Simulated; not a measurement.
# What HF and r²SCAN cost for C6H7N2S

C6H7N2S (SMILES CC#Cc1nsc[n+]1C) has 16 atoms, and is taken here with a charge of +1 and with spin multiplicity 1. A run at the r²SCAN-D4/def2-SVP level (165 basis functions) needed 2.5 s, on 4 threads of an Arm Neoverse V1. Every run below took under ten seconds.

Neighbour distances include: N–S 1.61 Å, C–S 1.69 Å, C–N 1.30 to 1.44 Å, C–C 1.21 to 1.43 Å. Single points, run with an electronic-structure code. Each one ran with 4 threads of an Arm Neoverse V1.

| Method | Basis | Energy (hartree) | Wall time | Notes |
| --- | --- | --- | --- | --- |
| r²SCAN-D4 | def2-SVP (165 functions) | −739.62758 | 2.5 s | no search from other starts |
| HF | STO-3G (56 functions) | −728.91759 | 0.28 s |  |

No cost ratio is given, since the runs differ in settings.

The r²SCAN-D4/def2-SVP run was launched with `dft run input.yaml --threads 4 --pin off --max-ram 7830MiB --events-out events.jsonl --progress --plain --runs-dir runs`.

Times are wall-clock times, each measured once on a shared host, where other jobs can slow it. The program was a development build of December 2026, and later builds may differ in speed. Unless noted, its times include a search for a lower state from other starts. The results hold for the settings shown, and need not be converged.
